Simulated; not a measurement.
# How long does CCSD(T) take for C5H15AlSe?

C5H15AlSe has 22 atoms, and is taken here as neutral and with spin multiplicity 1. A run at the CCSD(T)/def2-SVP level (195 basis functions) needed 16 s, on one NVIDIA H100 GPU and 2 threads of an AMD EPYC 7R13 (Zen 3), building on an earlier run.

Neighbour distances: Al–Se 2.65 Å, C–Se 1.96 Å, Al–C 1.99 to 2.00 Å, C–H 1.11 Å. Single points, run with an electronic-structure code. Settings: no search from other starts. Each run used one NVIDIA H100 GPU and 2 threads of an AMD EPYC 7R13 (Zen 3).

| Method | Basis | Energy (hartree) | Correlation energy (hartree) | HOMO–LUMO gap (eV) | Dipole (D) | Wall time | Notes |
| --- | --- | --- | --- | --- | --- | --- | --- |
| LDA | def2-TZVP (330 functions) | −2837.24506 | – | 4.35 | – | 15 s | started from an earlier run |
| PBE-D4 | def2-TZVP (330 functions) | −2842.87900 | – | 4.40 | – | 17 s | started from an earlier run |
| r²SCAN-D4 | def2-TZVP (330 functions) | −2843.49373 | – | 4.88 | 4.16 | 15 s | started from an earlier run; also forces |
| HF | STO-3G (67 functions) | −2808.40997 | – | 16.54 | – | 15 s |  |
| B3LYP-D4 | def2-TZVP (330 functions) | −2843.75969 | – | 6.09 | – | 16 s | started from an earlier run |
| PBE0-D4 | def2-TZVP (330 functions) | −2843.01882 | – | 6.56 | – | 18 s | started from an earlier run |
| MP2 | def2-TZVP (330 functions) | −2841.16747 | −1.23776 | – | – | 11 s | 19 frozen orbitals; started from an earlier run |
| RPA@PBE | def2-TZVP (330 functions) | −2841.92377 | −2.07304 | – | – | 13 s | 19 frozen orbitals; started from an earlier run |
| CCSD(T) | def2-SVP (195 functions) | −2840.51280 | −1.17892 | – | – | 16 s | 19 frozen orbitals; started from an earlier run |

No ratio to PBE-D4/def2-TZVP is drawn for the higher levels, because of different settings or a start from an earlier run. A busy host probably lengthened these runs.

The CCSD(T)/def2-SVP run was launched with `dft run in.yaml --threads 2 --pin off --events-out ev --progress --plain --max-ram 32768MiB --backend cuda --devices 0, --max-vram 18GiB`.

Each time is the wall time of a single run on a host shared with other jobs, which makes it rough. Other jobs may have used the GPU too. The program was a development build of December 2026, and later builds may differ in speed. The results hold for the settings shown, and need not be converged.
